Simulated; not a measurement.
# Timings for Zn33S32: PBEsol and HSE06

The system is a supercell of composition Zn33S32 with a charge of −1 per cell. A run at the HSE06 level (65 atoms, 1×1×1 shifted k mesh) needed 84 s, on one NVIDIA GB300 GPU and 8 threads of an Arm Neoverse V2. Every run below took under five minutes.

Cell: 65 atoms, edges of 10.713 Å, angles of 90°, 18.91 Å³ per atom. Single point with forces, populations and analysis of states, computed with an electronic-structure code. Settings: plane waves to 420 eV with PAW; a 1×1×1 shifted k mesh; spin-polarised; symmetry off. HSE06 took 84 s on one NVIDIA GB300 GPU and 8 threads of an Arm Neoverse V2. Result: largest force 0.247 eV/Å.

At one k point in this cell, the results of HSE06 may be off.

Starting cell: 65 atoms, edges of 10.713 Å, angles of 90°, 18.91 Å³ per atom. Its atoms' positions may differ from those above. Relaxation of the atoms, run with an electronic-structure code. Further output: populations. Settings: plane waves to 420 eV with PAW; a 1×1×1 shifted k mesh; spin-polarised; symmetry off. PBEsol took 15 s on one NVIDIA GB300 GPU and 8 threads of an Arm Neoverse V2. Result: gap 0.02 eV, net moment 0.55 μB.

The HSE06 run was launched with `dft run in.yaml --threads 8 --pin off --max-ram 118750MiB --runs-dir r --events-out ev --progress --plain --backend cuda --devices 0,`.

Times are wall-clock times, each measured once on a host shared with other jobs, which makes it rough. Other jobs may have used the GPU too. The times of the program are those of a development build of December 2026. With spin, its times can include a search for a lower state. Gaps lie between the cell's highest filled and lowest empty level on the k mesh. The results hold for the settings shown, and need not be converged.
